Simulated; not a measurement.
# Timings for Rb2PdCl4: PBEsol and r²SCAN

The system is a crystal of composition Rb2PdCl4. A relaxation of cell and atoms at the r²SCAN+rVV10 level (7 atoms, 6×6×6 k mesh) needed 2.3 min, on 4 threads of an Arm Neoverse V1. Every run below took under five minutes.

Starting cell: 7 atoms, space group R-3m, edges of 12.699 Å, angles of 19.4°, 28.31 Å³ per atom. Relaxation of cell and atoms, run with an electronic-structure code. Further output: fields on a grid. Settings: plane waves to 500 eV with PAW; a 6×6×6 k mesh; no spin polarisation. r²SCAN+rVV10 took 2.3 min on 4 threads of an Arm Neoverse V1. Result: relaxed volume 28.54 Å³/atom, no gap.

Starting cell: 7 atoms, space group R-3m, edges of 14.252 Å, angles of 17.5°, 32.64 Å³ per atom. Relaxation of cell and atoms, run with an electronic-structure code. Settings: plane waves to 420 eV with PAW; a 6×6×6 k mesh; no spin polarisation. PBEsol took 57 s on 4 threads of an Arm Neoverse V1. Result: relaxed volume 28.31 Å³/atom, no gap.

The r²SCAN+rVV10 run was launched with `dft run input.yaml --threads 4 --pin off --max-ram 4608MiB --backend cpu --events-out ev --progress --plain --runs-dir out`.

Each time is the wall time of a single run on a host shared with other jobs, which makes it rough. The times of the program are those of a development build of December 2026. The results hold for the settings shown, and need not be converged.
